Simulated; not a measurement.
The cost of calculations on CH6B2O

CH6B2O has 10 atoms, and is taken here as neutral and with spin multiplicity 1. A run at the CCSD(T)/def2-TZVPP level (208 basis functions) took 74 s, on 2 threads of an Arm Neoverse V1.

Neighbour distances include: B–O 1.37 to 1.60 Å, B–C 1.41 Å, O–H 0.97 Å, C–H 1.08 to 1.09 Å. Single points, run with an electronic-structure code. Settings: def2-TZVPP (208 functions). Hardware for each run: 2 threads of an Arm Neoverse V1.

Method     Energy (hartree)  Correlation energy (hartree)  HOMO–LUMO gap (eV)  Wall time  Notes
PBE-D4     −166.44708        –                             –                   2.1 s
r²SCAN-D4  −166.57298        –                             –                   4.2 s
B3LYP-D4   −166.70230        –                             –                   2.6 s
PBE0-D4    −166.46759        –                             3.63                2.5 s
ωB97M-V    −166.59352        –                             –                   8.0 s
CCSD(T)    −166.31591        −0.68555                      –                   74 s       4 frozen orbitals

With matching settings and hardware, r²SCAN-D4 took about 2.0 times as long as PBE-D4, ωB97M-V about 3.8 times and CCSD(T) about 35 times.

The CCSD(T) run was launched with:
    dft run in.yaml --threads 2 --pin off --events-out ev --progress --plain --max-ram 4352MiB

Each time is the wall time of a single run on a host shared with other jobs, which makes it rough. The times of the program are those of a development build of December 2026. Unless noted, its times include a search for a lower state from other starts. The results hold for the settings shown, and need not be converged.
